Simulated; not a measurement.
What PBE and PBE0 cost for Al6N6

Al6N6 has 12 atoms, and is taken here with a charge of +1 and with spin multiplicity 2. A run at the PBE0-D4/def2-TZVP level (408 basis functions) needed 56 s, on 4 threads of an Arm Neoverse V2. Every run below took under five minutes.

Neighbour distances: Al–Al 2.46 to 3.00 Å, Al–N 1.80 to 1.94 Å, N–N 1.65 Å. Single points, computed with an electronic-structure code. Settings: def2-TZVP (408 functions); unrestricted; no search from other starts. Hardware for each run: 4 threads of an Arm Neoverse V2.

Method   Energy (hartree)  Wall time  Notes
PBE-D4   −1782.10152       25 s       started from an earlier run
B97M-V   −1782.82452       91 s       started from an earlier run
PBE0-D4  −1782.19184       56 s

No ratio to PBE-D4 is drawn for B97M-V or PBE0-D4, because of different settings or a start from an earlier run.

The PBE0-D4 run was launched with:
    dft run in.yaml --threads 4 --pin off --events-out ev --progress --plain --max-ram 6963MiB

Times are wall-clock times, each measured once on a host shared with other jobs, which makes it rough. The times of the program are those of a development build of December 2026. Results belong to these settings; their convergence is not shown here.
